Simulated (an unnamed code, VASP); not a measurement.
# The cost of calculations on CsLi2I3

The system is a crystal of composition CsLi2I3. A relaxation of cell and atoms at the r²SCAN+rVV10 level (6 atoms, 6×6×2 k mesh) needed 2.6 min in the unnamed code, on 2 threads of an Intel Xeon Platinum 8259CL (Cascade Lake).

Starting cell: 6 atoms, space group P3m1, edges of 4.736, 4.736 and 12.973 Å, angles of 90°, 90° and 120°, 42.00 Å³ per atom. Relaxation of cell and atoms, run with the unnamed code. Settings: plane waves to 500 eV with PAW; a 6×6×2 k mesh; no spin polarisation. r²SCAN+rVV10 took 2.6 min on 2 threads of an Intel Xeon Platinum 8259CL (Cascade Lake). Result: relaxed volume 42.20 Å³/atom, gap 3.14 eV.

The cell is the same as at the start above. Single point with forces and stress, computed with VASP 6.6.1. Settings: plane waves to 750 eV with PAW (Cs_sv, I, Li_sv); a 6×6×2 k mesh; no spin polarisation; PBEsol. Result: gap 3.02 eV, pressure 0.0 GPa, largest force 0.012 eV/Å.

The r²SCAN+rVV10 run was launched with `dft run input.yaml --threads 2 --pin off --max-ram 2211MiB --backend cpu --events-out ev --progress --plain --runs-dir out`.

Each time is the wall time of a single run on a shared host, where other jobs can slow it. The times of the unnamed code are those of a development build of December 2026. Gaps are read on the k mesh, which can miss the band edges. The results hold for the settings shown, and need not be converged.
